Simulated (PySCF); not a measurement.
# C2H6F3Si: results and run times by method

C2H6F3Si has 12 atoms, and is taken here as neutral and with spin multiplicity 2. A run at the MP2/def2-TZVPP level (281 basis functions) took 2.9 min in PySCF, on 2 threads of an Intel Xeon Platinum 8259CL (Cascade Lake). Every run below took under ten minutes.

Neighbour distances: Si–C 1.87 Å, C–F 1.32 Å, Si–H 1.49 to 1.61 Å, C–H 1.09 Å. No bond of normal length joins CH6Si and CF3, which come within 1.62 Å. The geometry comes from a search for a transition state. Single points, computed with PySCF 2.14.0. Settings: def2-TZVPP (281 functions); unrestricted; density fitting. Each run used 2 threads of an Intel Xeon Platinum 8259CL (Cascade Lake).

| Method | Energy (hartree) | Correlation energy (hartree) | Dipole (D) | Wall time | Notes |
| --- | --- | --- | --- | --- | --- |
| PBE-D4 | −668.41009 | – | 1.58 | 44 s |  |
| SVWN5 | −665.14832 | – | 1.69 | 32 s |  |
| ωB97M-V | −668.79355 | – | 1.74 | 3.8 min |  |
| B2PLYP | −668.58254 | – | – | 8.1 min | 10 frozen orbitals |
| MP2 | −667.78057 | −1.20351 | – | 2.9 min | 10 frozen orbitals |

With matching settings and hardware, ωB97M-V took about 5.2 times as long as PBE-D4, B2PLYP about 11 times and MP2 about 3.9 times.

The MP2 run was launched with `python input.py`.

Each time is the wall time of a single run on a host shared with other jobs, which makes it rough. The results hold for the settings shown, and need not be converged.
